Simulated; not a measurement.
# Si2H2SF2: results and run times by method

Si2H2SF2 has 7 atoms, and is taken here as neutral and with spin multiplicity 1. A run at the CCSD(T)/def2-TZVPP level (216 basis functions) finished in 70 s, on 4 threads of an Arm Neoverse V2. Every run below took under five minutes.

Neighbour distances: Si–S 2.10 to 2.20 Å, Si–Si 2.22 Å, Si–F 1.58 Å, Si–H 1.48 Å. The geometry need not be a minimum. Single points, run with an electronic-structure code. Hardware for each run: 4 threads of an Arm Neoverse V2.

| Method | Basis | Energy (hartree) | Correlation energy (hartree) | HOMO–LUMO gap (eV) | Wall time | Notes |
| --- | --- | --- | --- | --- | --- | --- |
| BLYP-D4 | def2-TZVPP (216 functions) | −1178.34325 | – | – | 1.5 s |  |
| PBE-D4 | def2-TZVPP (216 functions) | −1177.70165 | – | – | 1.6 s |  |
| B97M-V | def2-TZVPP (216 functions) | −1178.03530 | – | – | 6.0 s |  |
| r²SCAN-D4 | def2-TZVPP (216 functions) | −1178.19707 | – | – | 3.3 s |  |
| B3LYP-D4 | def2-TZVPP (216 functions) | −1178.41587 | – | – | 2.0 s |  |
| PBE0-D4 | def2-TZVPP (216 functions) | −1177.78664 | – | 6.70 | 2.4 s |  |
| ωB97M-V | def2-TZVPP (216 functions) | −1178.24517 | – | – | 7.0 s |  |
| PBE-QIDH | def2-TZVPP (216 functions) | −1177.50254 | – | – | 4.1 s | 17 frozen orbitals |
| MP2 | def2-QZVPP (384 functions) | −1176.74266 | −0.97907 | – | 12 s | 17 frozen orbitals |
| RPA@PBE | def2-TZVPP (216 functions) | −1177.08023 | −1.42859 | – | 3.5 s | 17 frozen orbitals |
| CCSD(T) | def2-TZVPP (216 functions) | −1176.68751 | −0.96266 | – | 70 s | 17 frozen orbitals |

With matching settings and hardware, PBE-QIDH/def2-TZVPP took about 2.5 times as long as PBE-D4/def2-TZVPP, RPA@PBE/def2-TZVPP about 2.2 times and CCSD(T)/def2-TZVPP about 43 times. No ratio to PBE-D4/def2-TZVPP is drawn for MP2/def2-QZVPP, since the runs differ in settings.

The CCSD(T)/def2-TZVPP run was launched with `dft run in.yaml --threads 4 --pin off --events-out ev --progress --plain --max-ram 9574MiB`.

Each time is the wall time of a single run on a host shared with other jobs, which makes it rough. The times of the program are those of a development build of December 2026. Unless noted, its times include a search for a lower state from other starts. Results belong to these settings; their convergence is not shown here.
